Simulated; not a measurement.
# Hg4O5: results and run times by method

Hg4O5 has 9 atoms, and is taken here with a charge of −1 and with spin multiplicity 2. A run at the PBE0-D4/def2-SVP level (198 basis functions) took 20 s, on 4 threads of an Arm Neoverse V1. Every run below took under a minute.

Neighbour distances: Hg–Hg 3.00 to 3.15 Å, Hg–O 2.00 to 2.17 Å, O–O 1.27 to 1.31 Å. No bond of normal length joins Hg4O3 and O2, which come within 1.82 Å. Single points, computed with an electronic-structure code. Settings: def2-SVP (198 functions); unrestricted; no search from other starts; core potential. Hardware for each run: 4 threads of an Arm Neoverse V1.
- PBE-D4 (started from an earlier run): 10 s; energy −989.42054 hartree
- PBE0-D4: 20 s; energy −989.16805 hartree
- ωB97X-V (started from an earlier run): 55 s; energy −989.26177 hartree

No ratio to PBE-D4 is drawn for PBE0-D4 or ωB97X-V, because of different settings or a start from an earlier run. ⟨S²⟩ of the unrestricted determinant reaches 1.26, against 0.75 for a pure spin state.

The PBE0-D4 run was launched with `dft run in.yaml --threads 4 --pin off --events-out ev --progress --plain --max-ram 4787MiB`.

Times are wall-clock times, each measured once on a host shared with other jobs, which makes it rough. The program was a development build of December 2026, and later builds may differ in speed. Results belong to these settings; their convergence is not shown here.
